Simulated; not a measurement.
# C4H7NO at 11 levels of theory: results, times and hardware

C4H7NO (SMILES COCCC#N) has 13 atoms, and is taken here as neutral and with spin multiplicity 1. A run at the CCSD(T)/def2-TZVPP level (284 basis functions) finished in 2.5 min, on 4 threads of an Intel Xeon 6975P-C (Granite Rapids). Every run below took under five minutes.

Neighbour distances: C–O 1.40 Å, C–N 1.15 Å, C–C 1.45 to 1.52 Å, C–H 1.09 to 1.10 Å. Single points, run with an electronic-structure code. Hardware for each run: 4 threads of an Intel Xeon 6975P-C (Granite Rapids).

| Method | Basis | Energy (hartree) | Correlation energy (hartree) | HOMO–LUMO gap (eV) | Dipole (D) | Wall time | Notes |
| --- | --- | --- | --- | --- | --- | --- | --- |
| LDA | def2-TZVPP (284 functions) | −284.24303 | – | 5.82 | – | 0.80 s |  |
| revPBE-D4 | def2-TZVPP (284 functions) | −286.63581 | – | 5.98 | – | 1.1 s |  |
| B97M-V | def2-TZVPP (284 functions) | −286.66459 | – | 6.69 | – | 4.0 s |  |
| r²SCAN-D4 | def2-TZVPP (284 functions) | −286.52918 | – | 6.66 | 4.72 | 2.3 s | also forces |
| CAM-B3LYP-D4 | def2-TZVPP (284 functions) | −286.56567 | – | 10.85 | – | 1.9 s |  |
| HSE06-D4 | def2-TZVPP (284 functions) | −286.34660 | – | 7.71 | – | 1.9 s |  |
| PBE0-D4 | def2-TZVPP (284 functions) | −286.36256 | – | 8.50 | – | 1.6 s |  |
| PBE-QIDH | def2-TZVPP (284 functions) | −286.31471 | – | – | – | 3.7 s | 6 frozen orbitals |
| MP2 | def2-QZVPP (552 functions) | −286.12302 | −1.16030 | – | – | 18 s | 6 frozen orbitals |
| RPA@PBE | def2-TZVPP (284 functions) | −286.62710 | −1.73748 | – | – | 3.6 s | 6 frozen orbitals |
| CCSD(T) | def2-TZVPP (284 functions) | −286.11945 | −1.16942 | – | – | 2.5 min | 6 frozen orbitals |

On like hardware and at like settings, PBE-QIDH/def2-TZVPP took about 3.2 times as long as revPBE-D4/def2-TZVPP, RPA@PBE/def2-TZVPP about 3.1 times and CCSD(T)/def2-TZVPP about 130 times. No ratio to revPBE-D4/def2-TZVPP is drawn for r²SCAN-D4/def2-TZVPP or MP2/def2-QZVPP, since the runs differ in settings.

The CCSD(T)/def2-TZVPP run was launched with `dft run in.yaml --threads 4 --pin off --events-out ev --progress --plain --max-ram 10444MiB`.

Each time is the wall time of a single run on a host shared with other jobs, which makes it rough. The program was a development build of December 2026, and later builds may differ in speed. Unless noted, its times include a search for a lower state from other starts. The results hold for the settings shown, and need not be converged.
